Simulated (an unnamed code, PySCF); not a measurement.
# C4H8Cl2: results and run times by method

C4H8Cl2 (SMILES ClCCCCCl) has 14 atoms, and is taken here as neutral and with spin multiplicity 1. A run at the CCSD(T)/def2-TZVPP level (320 basis functions) needed 6.0 s in the unnamed code, on one NVIDIA H100 GPU and 2 threads of an AMD EPYC 7R13 (Zen 3).

Neighbour distances: C–Cl 1.79 Å, C–C 1.51 to 1.52 Å, C–H 1.09 to 1.10 Å. Single points, computed with the unnamed code. Each one ran with one NVIDIA H100 GPU and 2 threads of an AMD EPYC 7R13 (Zen 3).

| Method | Basis | Energy (hartree) | Correlation energy (hartree) | HOMO–LUMO gap (eV) | Wall time | Notes |
| --- | --- | --- | --- | --- | --- | --- |
| LDA | def2-TZVPP (320 functions) | −1073.27598 | – | 6.60 | 2.5 s |  |
| revPBE-D4 | def2-TZVPP (320 functions) | −1077.55631 | – | 6.75 | 2.6 s |  |
| B97M-V | def2-TZVPP (320 functions) | −1077.50456 | – | 7.45 | 4.0 s |  |
| r²SCAN-D4 | def2-TZVPP (320 functions) | −1077.58099 | – | 7.35 | 3.1 s | also forces |
| HSE06-D4 | def2-TZVPP (320 functions) | −1077.22710 | – | 8.40 | 3.3 s |  |
| PBE0-D4 | def2-TZVPP (320 functions) | −1077.25321 | – | 9.19 | 4.4 s |  |
| r²SCANh-D4 | def2-TZVPP (320 functions) | −1077.57375 | – | 8.28 | 3.2 s |  |
| PBE-QIDH | def2-TZVPP (320 functions) | −1077.05729 | – | – | 3.3 s | 14 frozen orbitals |
| MP2 | def2-QZVPP (608 functions) | −1076.41178 | −1.15835 | – | 4.2 s | 14 frozen orbitals |
| RPA@PBE | def2-TZVPP (320 functions) | −1076.94560 | −1.78660 | – | 3.9 s | 14 frozen orbitals |
| CCSD(T) | def2-TZVPP (320 functions) | −1076.41407 | −1.19340 | – | 6.0 s | 14 frozen orbitals |

No ratio to LDA/def2-TZVPP is drawn for the higher levels, because of different settings or a GPU on a shared host.

Another geometry was used too. Neighbour distances: C–Cl 1.81 Å, C–C 1.52 to 1.53 Å, C–H 1.09 Å. Single points, run with PySCF 2.14.0. Settings: density fitting. Each one ran with 4 threads of an AMD EPYC 9R45 (Zen 5).

| Method | Basis | Energy (hartree) | Correlation energy (hartree) | HOMO–LUMO gap (eV) | Dipole (D) | Notes |
| --- | --- | --- | --- | --- | --- | --- |
| PBE-D4 | def2-TZVPP (320 functions) | −1077.15220 | – | 6.44 | 0.99 |  |
| r²SCAN-D4 | def2-TZVPP (320 functions) | −1077.58170 | – | 7.07 | 1.05 |  |
| B3LYP-D4 | def2-TZVPP (320 functions) | −1077.79407 | – | 8.45 | 1.00 |  |
| B2PLYP | def2-TZVPP (320 functions) | −1077.32560 | – | – | – | 14 frozen orbitals |
| MP2 | cc-pVTZ (300 functions) | −1076.30694 | −1.07567 | – | – | 14 frozen orbitals |

The CCSD(T)/def2-TZVPP run was launched with `dft run in.yaml --threads 2 --pin off --events-out ev --progress --plain --max-ram 22528MiB --backend cuda --devices 0, --max-vram 18GiB`.

Each time is the wall time of a single run on a host shared with other jobs, which makes it rough. Other jobs may have used the GPU too. The times of the unnamed code are those of a development build of December 2026. Unless noted, its times include a search for a lower state from other starts. Results belong to these settings; their convergence is not shown here.
